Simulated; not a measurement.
# The cost of calculations on CAl

CAl has 2 atoms, and is taken here as neutral and with spin multiplicity 6, which need not be its ground state. A run at the CCSDT(Q)/cc-pVTZ level (64 basis functions) needed 29 s, on 1 thread of an Arm Neoverse V1.

Neighbour distances: Al–C 1.97 Å. Single points, run with an electronic-structure code.

| Method | Basis | Energy (hartree) | Correlation energy (hartree) | Wall time | Hardware | Notes |
| --- | --- | --- | --- | --- | --- | --- |
| PBE | cc-pVTZ (64 functions) | −280.02489 | – | 1.3 s | 1 thread, Arm Neoverse V1 | unrestricted |
| B97M-V | cc-pVTZ (64 functions) | −280.15383 | – | 5.5 s | 1 thread, Arm Neoverse V1 | unrestricted |
| r²SCAN | cc-pVTZ (64 functions) | −280.18054 | – | 3.3 s | 1 thread, Arm Neoverse V1 | unrestricted |
| HF | cc-pVTZ (64 functions) | −279.58186 | – | 0.33 s | 1 thread, Arm Neoverse V1 | unrestricted |
| B3LYP | cc-pVTZ (64 functions) | −280.22853 | – | 1.6 s | 1 thread, Arm Neoverse V1 | unrestricted |
| PBE0 | cc-pVTZ (64 functions) | −280.05797 | – | 2.0 s | 1 thread, Arm Neoverse V1 | unrestricted |
| ωB97M-V | cc-pVTZ (64 functions) | −280.17559 | – | 4.5 s | 1 thread, Arm Neoverse V1 | unrestricted |
| B2PLYP | cc-pVTZ (64 functions) | −280.06248 | – | 1.8 s | 1 thread, Arm Neoverse V1 | 6 frozen orbitals; unrestricted |
| RPA@PBE | cc-pVTZ (64 functions) | −279.80562 | −0.24086 | 2.0 s | 1 thread, Arm Neoverse V1 | 6 frozen orbitals; unrestricted |
| MRCISD+Q(5,8) | cc-pVDZ (32 functions) | −279.66473 | – | 1.4 s | 1 thread, Arm Neoverse V2 | frozen core; restricted open-shell; no search from other starts; density fitting |
| CCSD(T) | cc-pVTZ (64 functions) | −279.70300 | −0.12113 | 1.8 s | 1 thread, Arm Neoverse V1 | 6 frozen orbitals; unrestricted |
| CCSD(T) | def2-QZVPP (127 functions) | −279.71543 | −0.12740 | 8.5 s | 1 × NVIDIA H100 + 2 threads, AMD EPYC 7R13 (Zen 3) | 6 frozen orbitals; unrestricted |
| CCSDT | aug-cc-pVDZ (50 functions) | −279.67205 | −0.10424 | 4.1 s | 1 thread, Arm Neoverse V2 | 6 frozen orbitals; unrestricted; density fitting |
| CCSDT(Q) | cc-pVTZ (64 functions) | −279.70411 | −0.12224 | 29 s | 1 thread, Arm Neoverse V1 | 6 frozen orbitals; unrestricted |
| CCSDTQ | aug-cc-pVDZ (50 functions) | −279.67210 | −0.10425 | 12 s | 1 × NVIDIA H100 + 5 threads, AMD EPYC 7R13 (Zen 3) | 6 frozen orbitals; unrestricted |
| full CI | cc-pVDZ (32 functions) | −279.66404 | – | 91 s | 1 thread, Arm Neoverse V2 | 6 frozen orbitals; restricted open-shell |

No ratio to PBE/cc-pVTZ is drawn for the higher levels, because of different hardware or settings or searches for a lower state. CCSDT(Q)/cc-pVTZ lies 1.11 millihartree below CCSD(T)/cc-pVTZ.

The CCSDT(Q)/cc-pVTZ run was launched with `dft run in.yaml --threads 1 --pin off --events-out ev --progress --plain --max-ram 2393MiB`.

Each time is the wall time of a single run on a host shared with other jobs, which makes it rough. Other jobs may have used the GPU too. The times of the program are those of a development build of December 2026. Unless noted, its times include a search for a lower state from other starts. The results hold for the settings shown, and need not be converged.
